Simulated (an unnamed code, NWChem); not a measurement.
The cost of calculations on C2H2ClF2NSi

C2H2ClF2NSi (SMILES FC(F)[SiH]1N=C1Cl) has 9 atoms, and is taken here as neutral and with spin multiplicity 1. A run at the CCSD(T)/def2-TZVPP level (267 basis functions) finished in 6.1 min in the unnamed code, on 4 threads of an Arm Neoverse V1.

Neighbour distances include: C–Cl 1.70 Å, Si–N 1.79 Å, Si–C 1.77 to 1.91 Å, C–F 1.36 to 1.37 Å. Single points, run with the unnamed code. Each one ran with 4 threads of an Arm Neoverse V1.

Method      Basis                       Energy (hartree)  Correlation energy (hartree)  HOMO–LUMO gap (eV)  Dipole (D)  Wall time  Notes
LDA         def2-TZVPP (267 functions)  −1076.61588       –                             3.92                –           2.4 s
BLYP-D4     def2-TZVPP (267 functions)  −1081.61692       –                             4.03                –           2.9 s
B97M-V      def2-TZVPP (267 functions)  −1081.37831       –                             4.52                –           13 s
r²SCAN-D4   def2-TZVPP (267 functions)  −1081.44424       –                             4.42                1.83        7.0 s      also forces
HSE06-D4    def2-TZVPP (267 functions)  −1081.01425       –                             5.35                –           6.0 s
PBE0-D4     def2-TZVPP (267 functions)  −1081.04307       –                             6.12                –           5.5 s
r²SCAN0-D4  def2-TZVPP (267 functions)  −1081.38628       –                             6.39                –           8.5 s
B2PLYP      def2-TZVPP (267 functions)  −1081.18968       –                             –                   –           9.5 s      15 frozen orbitals
MP2         def2-QZVPP (485 functions)  −1080.20192       −1.41336                      –                   –           42 s       15 frozen orbitals
RPA@PBE     def2-TZVPP (267 functions)  −1080.69528       −2.03500                      –                   –           9.0 s      15 frozen orbitals
CCSD(T)     def2-TZVPP (267 functions)  −1080.14299       −1.39044                      –                   –           6.1 min    15 frozen orbitals

On like hardware and at like settings, B2PLYP/def2-TZVPP took about 4.0 times as long as LDA/def2-TZVPP, RPA@PBE/def2-TZVPP about 3.8 times and CCSD(T)/def2-TZVPP about 160 times. No ratio to LDA/def2-TZVPP is drawn for r²SCAN-D4/def2-TZVPP or MP2/def2-QZVPP, since the runs differ in settings.

Neighbour distances include: C–Cl 1.70 Å, Si–N 1.79 Å, Si–C 1.77 to 1.91 Å, C–F 1.36 to 1.37 Å. Single points, run with NWChem 7.3.0. Each one ran with 1 thread of an Intel Xeon 6975P-C (Granite Rapids).

Method   Basis                   Energy (hartree)  Correlation energy (hartree)  HOMO–LUMO gap (eV)  Dipole (D)  Notes
B3LYP    6-31G* (117 functions)  −1081.46526       –                             5.84                2.01        Cartesian functions; also forces
CCSD(T)  STO-3G (45 functions)   −1066.20368       −0.31743                      –                   –           15 frozen orbitals

The CCSD(T)/def2-TZVPP run was launched with:
    dft run in.yaml --threads 4 --pin off --events-out ev --progress --plain --max-ram 10444MiB

Each time is the wall time of a single run on a host shared with other jobs, which makes it rough. The unnamed code was a development build of December 2026, and later builds may differ in speed. Unless noted, its times include a search for a lower state from other starts. Results belong to these settings; their convergence is not shown here.
